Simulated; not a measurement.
# Timings for InAlN2: r²SCAN and HSE06

The system is a periodic cell of composition InAlN2. A run at the HSE06 level (96 atoms, 1×1×1 k mesh) needed 36 s, on one NVIDIA GB300 GPU and 8 threads of an Arm Neoverse V2. Every run below took under a minute.

Cell: 96 atoms, space group P1, edges of 9.953, 11.495 and 10.713 Å, angles of 90°, 12.77 Å³ per atom. Single points with forces, populations and analysis of states, computed with an electronic-structure code. Settings: a 1×1×1 k mesh; no spin polarisation. Each one ran with one NVIDIA GB300 GPU and 8 threads of an Arm Neoverse V2.

| Method | Basis | Gap (eV) | Largest force (eV/Å) | Wall time |
| --- | --- | --- | --- | --- |
| r²SCAN | PAW, 500 eV | 1.70 | 0.237 | 5.9 s |
| HSE06 | PAW, 420 eV | 2.49 | 0.215 | 36 s |

No ratio is drawn from the two times, since the runs differ in settings.

The HSE06 run was launched with `dft run in.yaml --threads 8 --pin off --max-ram 76000MiB --runs-dir r --events-out ev --progress --plain --backend cuda --devices 0,`.

Times are wall-clock times, each measured once on a shared host, where other jobs can slow it. Other jobs may have used the GPU too. The times of the program are those of a development build of December 2026. Gaps are read on the k mesh, which can miss the band edges. Results belong to these settings; their convergence is not shown here.
